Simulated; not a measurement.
CH7AlSSi2: results and run times by method

CH7AlSSi2 has 12 atoms, and is taken here as neutral and with spin multiplicity 1. A run at the CCSD(T)/def2-TZVPP level (297 basis functions) needed 3.1 min, on 4 threads of an Arm Neoverse V1.

Neighbour distances include: Si–S 2.16 Å, Al–S 2.40 Å, Al–Si 2.32 Å, C–S 1.84 Å. Single points, run with an electronic-structure code. Each one ran with 4 threads of an Arm Neoverse V1.

Method     Basis                       Energy (hartree)  Correlation energy (hartree)  HOMO–LUMO gap (eV)  Dipole (D)  Wall time  Notes
PBE-D4     def2-TZVPP (297 functions)  −1261.29145       –                             3.60                1.89        4.1 s      also forces
r²SCAN-D4  def2-TZVPP (297 functions)  −1261.81882       –                             4.05                1.94        8.0 s      also forces
B3LYP-D4   def2-TZVPP (297 functions)  −1262.04898       –                             5.04                1.87        8.5 s      also forces
PBE0-D4    def2-TZVPP (297 functions)  −1261.41060       –                             5.37                –           5.5 s
ωB97X-V    def2-TZVPP (297 functions)  −1261.74262       –                             9.45                –           13 s
B2PLYP     def2-TZVPP (297 functions)  −1261.41366       –                             –                   –           8.5 s      21 frozen orbitals
MP2        def2-QZVPP (547 functions)  −1260.03681       −0.72937                      –                   –           32 s       21 frozen orbitals
CCSD(T)    def2-TZVPP (297 functions)  −1260.04832       −0.77846                      –                   –           3.1 min    21 frozen orbitals

At the same numerical settings on the same kind of machine, r²SCAN-D4/def2-TZVPP took about 2.0 times as long as PBE-D4/def2-TZVPP, and B3LYP-D4/def2-TZVPP about 2.1 times. No ratio to PBE-D4/def2-TZVPP is drawn for the other higher levels, since the runs differ in settings.

The CCSD(T)/def2-TZVPP run was launched with:
    dft run in.yaml --threads 4 --pin off --events-out ev --progress --plain --max-ram 10444MiB

Each time is the wall time of a single run on a shared host, where other jobs can slow it. The program was a development build of December 2026, and later builds may differ in speed. Unless noted, its times include a search for a lower state from other starts. The results hold for the settings shown, and need not be converged.
